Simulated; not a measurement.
# C2H3BK at 2 levels of theory: results, times and hardware

C2H3BK (SMILES C=[C+][BH][K]) has 7 atoms, and is taken here with a charge of +1 and with spin multiplicity 1. A run at the r²SCAN-D4/def2-SVP level (81 basis functions) needed 5.4 s, on 1 thread of an AMD EPYC (Zen 3).

Neighbour distances include: K–B 3.05 Å, C–C 1.32 Å, B–C 1.38 Å, C–H 1.08 Å. Single points, run with an electronic-structure code. Each run used 1 thread of an AMD EPYC (Zen 3).

| Method | Basis | Energy (hartree) | Wall time | Notes |
| --- | --- | --- | --- | --- |
| r²SCAN-D4 | def2-SVP (81 functions) | −702.25839 | 5.4 s | no search from other starts |
| HF | STO-3G (31 functions) | −693.79836 | 0.55 s |  |

No ratio is drawn from the two times, since the runs differ in settings.

The r²SCAN-D4/def2-SVP run was launched with `dft run input.yaml --threads 1 --pin off --max-ram 2610MiB --events-out events.jsonl --progress --plain --runs-dir runs`.

Each time is the wall time of a single run on a shared host, where other jobs can slow it. The program was a development build of December 2026, and later builds may differ in speed. Unless noted, its times include a search for a lower state from other starts. Results belong to these settings; their convergence is not shown here.
